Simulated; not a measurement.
# IrN4H12F2: results and run times by method

IrN4H12F2 has 19 atoms, and is taken here as neutral and with spin multiplicity 2. A run at the PBE0-D4/def2-TZVP level (298 basis functions) finished in 19 s, on 4 threads of an Arm Neoverse V1. Every run below took under a minute.

Neighbour distances: Ir–F 1.96 Å, Ir–N 2.07 to 2.10 Å, N–H 1.02 to 1.03 Å. Single points, run with an electronic-structure code. Settings: def2-TZVP (298 functions); unrestricted; no search from other starts; core potential. Hardware for each run: 4 threads of an Arm Neoverse V1.

| Method | Energy (hartree) | Wall time | Notes |
| --- | --- | --- | --- |
| PBE-D4 | −530.12568 | 11 s | started from an earlier run |
| r²SCAN-D4 | −530.36878 | 23 s | started from an earlier run |
| PBE0-D4 | −530.06905 | 19 s |  |

No ratio to PBE-D4 is drawn for r²SCAN-D4 or PBE0-D4, because of different settings or a start from an earlier run.

The PBE0-D4 run was launched with `dft run in.yaml --threads 4 --pin off --events-out ev --progress --plain --max-ram 8704MiB`.

Each time is the wall time of a single run on a shared host, where other jobs can slow it. The times of the program are those of a development build of December 2026. Results belong to these settings; their convergence is not shown here.
